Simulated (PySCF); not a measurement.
# Timings for C3HF3S2: OPBE, PBE0 and more

C3HF3S2 (SMILES FC(F)(F)SC=C=S) has 9 atoms, and is taken here as neutral and with spin multiplicity 1. An NMR calculation at the PBE0/pcSseg-1 level (155 basis functions) took 18 s in PySCF, on 1 thread of an Arm Neoverse V1. Every run below took under a minute.

Neighbour distances: C–S 1.55 to 1.84 Å, C–F 1.33 Å, C–C 1.30 Å, C–H 1.08 Å. NMR calculations with field gradients, computed with PySCF 2.14.0 (with in-house routines). Settings: density fitting. Hardware for each run: 1 thread of an Arm Neoverse V1.

| Method | Basis | Mean C shielding (ppm) | Mean H shielding (ppm) | HOMO–LUMO gap (eV) | Wall time | Notes |
| --- | --- | --- | --- | --- | --- | --- |
| OPBE | 6-31G* (122 functions) | 56.9 | 27.09 | 2.30 | 21 s | also a triplet excitation |
| CAM-B3LYP | pcSseg-1 (155 functions) | 26.1 | 26.03 | 6.60 | 25 s |  |
| PBE0 | pcSseg-1 (155 functions) | 32.3 | 25.93 | 4.23 | 18 s | also a triplet excitation |

No ratio to OPBE/6-31G* is drawn for CAM-B3LYP/pcSseg-1 or PBE0/pcSseg-1, since the runs differ in settings.

Each time is the wall time of a single run on a shared host, where other jobs can slow it. The results hold for the settings shown, and need not be converged.
